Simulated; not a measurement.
# How long does CCSD(T) take for GaGeNH5Cl?

GaGeNH5Cl (SMILES [NH2+]1[GaH2-][Cl+][GeH-]1) has 9 atoms, and is taken here as neutral and with spin multiplicity 1. A run at the CCSD(T)/def2-SVP level (121 basis functions) took 17 s, on 2 threads of an Intel Xeon 6975P-C (Granite Rapids).

Neighbour distances include: Ge–Cl 2.47 Å, Ga–Cl 2.37 Å, Ge–N 2.05 Å, Ga–N 2.01 Å. Single points, computed with an electronic-structure code. Hardware for each run: 2 threads of an Intel Xeon 6975P-C (Granite Rapids).
- MP2 (def2-TZVPP, 239 functions; 24 frozen orbitals): 9.3 s; energy −4516.48016 hartree, correlation energy −0.89414 hartree
- CCSD(T) (def2-SVP, 121 functions; 24 frozen orbitals): 17 s; energy −4515.65176 hartree, correlation energy −0.80117 hartree

No cost ratio is given, since the runs differ in settings.

Another geometry was used too. Neighbour distances include: Ge–Cl 2.39 Å, Ga–Cl 2.22 Å, Ge–N 2.09 Å, Ga–N 2.02 Å. Single point, run with an electronic-structure code. Settings: def2-SVP (121 functions); no search from other starts. r²SCAN-D4 took 1.6 s on 2 threads of an Intel Xeon 6975P-C (Granite Rapids). Result: energy −4519.12086 hartree, HOMO–LUMO gap 4.20 eV.

The CCSD(T)/def2-SVP run was launched with `dft run input.yaml --threads 2 --pin off --max-ram 4350MiB --events-out events.jsonl --progress --plain --runs-dir runs`.

Times are wall-clock times, each measured once on a shared host, where other jobs can slow it. The program was a development build of December 2026, and later builds may differ in speed. Unless noted, its times include a search for a lower state from other starts. Results belong to these settings; their convergence is not shown here.
